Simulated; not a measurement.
# Sn7O15Cl at 3 levels of theory: results, times and hardware

The system is a supercell of composition Sn7O15Cl with a charge of −1 per cell. A run at the HSE06 level (23 atoms, 1×1×1 shifted k mesh) took 18 s, on 8 threads of an Intel Xeon Platinum 8559C (Emerald Rapids), building on an earlier run. Every run below took under a minute.

Cell: 23 atoms, edges of 6.827, 6.827 and 6.476 Å, angles of 90°, 13.12 Å³ per atom. Single points with forces, computed with an electronic-structure code. Settings: a 1×1×1 shifted k mesh; no spin polarisation. Each one ran with 8 threads of an Intel Xeon Platinum 8559C (Emerald Rapids).

| Method | Basis | Gap (eV) | Largest force (eV/Å) | Wall time | Notes |
| --- | --- | --- | --- | --- | --- |
| PBE | PAW (an earlier set), 550 eV | 0.11 | 0.015 | 1.9 s |  |
| r²SCAN | PAW (an earlier set), 500 eV | 0.11 | 0.540 | 4.0 s |  |
| HSE06 | PAW (an earlier set), 420 eV | 0.70 | 0.888 | 18 s | started from an earlier run; also populations and analysis of states |

No ratio to PBE is drawn for r²SCAN or HSE06, since the runs differ in settings. At one k point in this cell, the results of HSE06 may be off.

The HSE06 run was launched with `dft run input.yaml --threads 8 --pin off --max-ram 19783MiB --backend cpu --events-out ev --progress --plain --runs-dir out`.

Times are wall-clock times, each measured once on a host shared with other jobs, which makes it rough. The times of the program are those of a development build of December 2026. Gaps lie between the cell's highest filled and lowest empty level on the k mesh. The 1×1×1 mesh is coarse, and a denser one would cost more. The results hold for the settings shown, and need not be converged.
